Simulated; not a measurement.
# How long does HSE06 take for K8Zn8IF23?

The system is a supercell of composition K8Zn8IF23. A run at the HSE06 level (40 atoms, 1×1×1 shifted k mesh) took 38 s, on one NVIDIA H100 GPU and 2 threads of an AMD EPYC 7R13 (Zen 3). Every run below took under five minutes.

Cell: 40 atoms, edges of 8.105 Å, angles of 90°, 13.31 Å³ per atom. Single point with forces, populations, fields on a grid and analysis of states, run with an electronic-structure code. Settings: plane waves to 420 eV with PAW; a 1×1×1 shifted k mesh; no spin polarisation; symmetry off. HSE06 took 38 s on one NVIDIA H100 GPU and 2 threads of an AMD EPYC 7R13 (Zen 3). Result: gap 6.14 eV, largest force 0.124 eV/Å.

Starting cell: 40 atoms, edges of 8.105 Å, angles of 90°, 13.31 Å³ per atom. Its atoms' positions may differ from those above. Relaxation of the atoms, run with an electronic-structure code. Further output: populations. Settings: plane waves to 420 eV with PAW; a 1×1×1 shifted k mesh; no spin polarisation; symmetry off. PBEsol took 72 s on one NVIDIA H100 GPU and 2 threads of an AMD EPYC 7R13 (Zen 3). Result: gap 4.24 eV.

The HSE06 run was launched with `dft run in.yaml --threads 2 --pin off --max-ram 20900MiB --runs-dir r --events-out ev --progress --plain --backend cuda --devices 0, --max-vram 18GiB`.

Each time is the wall time of a single run on a host shared with other jobs, which makes it rough. Other jobs may have used the GPU too. The times of the program are those of a development build of December 2026. Gaps lie between the cell's highest filled and lowest empty level on the k mesh. The 1×1×1 mesh is coarse, and a denser one would cost more. The results hold for the settings shown, and need not be converged.
